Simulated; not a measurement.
# The cost of calculations on C4H14Ga2O2

C4H14Ga2O2 has 22 atoms, and is taken here with a charge of +1 and with spin multiplicity 2. A run at the HSE06-D4/def2-TZVP level (366 basis functions) finished in 34 s, on 4 threads of an Arm Neoverse V1, building on an earlier run. Every run below took under five minutes.

Neighbour distances include: Ga–Ga 2.98 Å, Ga–O 1.95 to 1.96 Å, C–O 1.41 to 1.42 Å, C–C 1.51 Å. Single points, computed with an electronic-structure code. Settings: def2-TZVP (366 functions); unrestricted; no search from other starts. Each one ran with 4 threads of an Arm Neoverse V1.
- PBE-D4 (started from an earlier run): 17 s; energy −4159.92042 hartree
- HSE06-D4 (started from an earlier run): 34 s; energy −4159.99381 hartree
- PBE0-D4: 64 s; energy −4160.01229 hartree

No ratio to PBE-D4 is drawn for HSE06-D4 or PBE0-D4, because of different settings or a start from an earlier run.

The HSE06-D4 run was launched with `dft run in.yaml --threads 4 --pin off --events-out ev --progress --plain --max-ram 6963MiB`.

Times are wall-clock times, each measured once on a host shared with other jobs, which makes it rough. The program was a development build of December 2026, and later builds may differ in speed. The results hold for the settings shown, and need not be converged.
